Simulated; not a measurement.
# Timings for CNSe2: HF and r²SCAN

CNSe2 (SMILES [C-]#[N+][Se][Se-]) has 4 atoms, and is taken here with a charge of −1 and with spin multiplicity 1. A run at the r²SCAN-D4/def2-SVPD level (122 basis functions) finished in 3.6 s, on 2 threads of an Intel Xeon at 2.5 GHz (Skylake/Cascade Lake). Every run below took under ten seconds.

Neighbour distances: Se–Se 2.26 Å, N–Se 1.82 Å, C–N 1.17 Å. Single points, computed with an electronic-structure code. Each one ran with 2 threads of an Intel Xeon at 2.5 GHz (Skylake/Cascade Lake).
- r²SCAN-D4 (def2-SVPD, 122 functions; no search from other starts): 3.6 s; energy −4895.28211 hartree, HOMO–LUMO gap 2.42 eV
- HF (STO-3G, 46 functions): 0.71 s; energy −4838.13359 hartree

No cost ratio is given, since the runs differ in settings. The highest filled level lies above zero in at least one run, where the extra charge is then held only by the finite basis.

The r²SCAN-D4/def2-SVPD run was launched with `dft run input.yaml --threads 2 --pin off --max-ram 4350MiB --events-out events.jsonl --progress --plain --runs-dir runs`.

Each time is the wall time of a single run on a shared host, where other jobs can slow it. The times of the program are those of a development build of December 2026. Unless noted, its times include a search for a lower state from other starts. The results hold for the settings shown, and need not be converged.
